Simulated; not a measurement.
# C20H27IO at 2 levels of theory: results, times and hardware

C20H27IO has 49 atoms, and is taken here with a charge of −1 and with spin multiplicity 2. A run at the PBE0-D4/def2-TZVP level (863 basis functions) needed 13 s, on one NVIDIA H100 GPU and 2 threads of an AMD EPYC 7R13 (Zen 3), building on an earlier run. Every run below took under a minute.

Neighbour distances: C–I 2.35 Å, C–C 1.40 to 1.55 Å, O–H 0.98 Å, C–H 1.10 to 1.11 Å. No bond of normal length joins C20H26I and HO, which come within 2.16 Å. Single points, run with an electronic-structure code. Settings: def2-TZVP (863 functions); unrestricted; no search from other starts; density fitting; core potential; started from an earlier run. Each run used one NVIDIA H100 GPU and 2 threads of an AMD EPYC 7R13 (Zen 3).
- PBE-D4: 16 s; energy −1150.49119 hartree
- PBE0-D4: 13 s; energy −1150.58809 hartree

No ratio is drawn from the two times, because of a start from an earlier run.

The PBE0-D4 run was launched with `dft run in.yaml --threads 2 --pin off --events-out ev --progress --plain --max-ram 32768MiB --backend cuda --devices 0, --max-vram 18GiB`.

Each time is the wall time of a single run on a host shared with other jobs, which makes it rough. Other jobs may have used the GPU too. The times of the program are those of a development build of December 2026. The results hold for the settings shown, and need not be converged.
